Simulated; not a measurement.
# How long does PBE0 take for CClCuO?

CClCuO has 4 atoms, and is taken here as neutral and with spin multiplicity 3, which need not be its ground state. A run at the PBE0-D4/def2-TZVP level (144 basis functions) needed 18 s, on 4 threads of an Arm Neoverse V2. Every run below took under five minutes.

Neighbour distances: Cu–Cl 2.06 Å, Cu–C 1.77 Å, C–O 1.13 Å. Single points, run with an electronic-structure code. Settings: def2-TZVP (144 functions); unrestricted; no search from other starts. Hardware for each run: 4 threads of an Arm Neoverse V2.
- PBE-D4 (started from an earlier run): 21 s; energy −2213.49567 hartree
- r²SCAN-D4 (started from an earlier run): 68 s; energy −2213.94917 hartree
- PBE0-D4: 18 s; energy −2213.52169 hartree

No ratio to PBE-D4 is drawn for r²SCAN-D4 or PBE0-D4, because of different settings or a start from an earlier run.

The PBE0-D4 run was launched with `dft run in.yaml --threads 4 --pin off --events-out ev --progress --plain --max-ram 3916MiB`.

Times are wall-clock times, each measured once on a host shared with other jobs, which makes it rough. The program was a development build of December 2026, and later builds may differ in speed. The results hold for the settings shown, and need not be converged.
